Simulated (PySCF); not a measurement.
# Timings for C8H18N2: CAM-B3LYP and PBE0

C8H18N2 (SMILES CCC(C)(C)NNC1CC1) has 28 atoms, and is taken here as neutral and with spin multiplicity 1. An NMR calculation at the PBE0/pcSseg-1 level (260 basis functions) finished in 1.7 min in PySCF, on 1 thread of an Arm Neoverse N1.

Neighbour distances include: N–N 1.39 Å, C–N 1.43 to 1.47 Å, C–C 1.49 to 1.54 Å, N–H 1.02 Å. NMR calculations, computed with PySCF 2.14.0 (with in-house routines). Settings: pcSseg-1 (260 functions); density fitting. Each one ran with 1 thread of an Arm Neoverse N1.

| Method | Mean C shielding (ppm) | Mean H shielding (ppm) | HOMO–LUMO gap (eV) | Wall time | Notes |
| --- | --- | --- | --- | --- | --- |
| CAM-B3LYP | 158.2 | 30.39 | 9.63 | 2.4 min |  |
| PBE0 | 160.9 | 30.23 | 7.70 | 1.7 min | continuum solvent, methanol |

No cost ratio is given, since the runs differ in settings.

Each time is the wall time of a single run on a shared host, where other jobs can slow it. Results belong to these settings; their convergence is not shown here.
